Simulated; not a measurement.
# How long does r²SCAN take for C6H11?

C6H11 (SMILES C=C[C+](C)CC) has 17 atoms, and is taken here with a charge of +1 and with spin multiplicity 1. A run at the r²SCAN-D4/def2-SVP level (139 basis functions) took 1.8 s, on 4 threads of an Arm Neoverse V1.

Neighbour distances: C–C 1.35 to 1.56 Å, C–H 1.08 to 1.10 Å. Single points, computed with an electronic-structure code. Each run used 4 threads of an Arm Neoverse V1.

| Method | Basis | Energy (hartree) | Wall time | Notes |
| --- | --- | --- | --- | --- |
| r²SCAN-D4 | def2-SVP (139 functions) | −234.62926 | 1.8 s | no search from other starts |
| HF | STO-3G (41 functions) | −230.59138 | 0.16 s |  |

No ratio is drawn from the two times, since the runs differ in settings.

The r²SCAN-D4/def2-SVP run was launched with `dft run input.yaml --threads 4 --pin off --max-ram 7830MiB --events-out events.jsonl --progress --plain --runs-dir runs`.

Times are wall-clock times, each measured once on a host shared with other jobs, which makes it rough. The program was a development build of December 2026, and later builds may differ in speed. Unless noted, its times include a search for a lower state from other starts. Results belong to these settings; their convergence is not shown here.
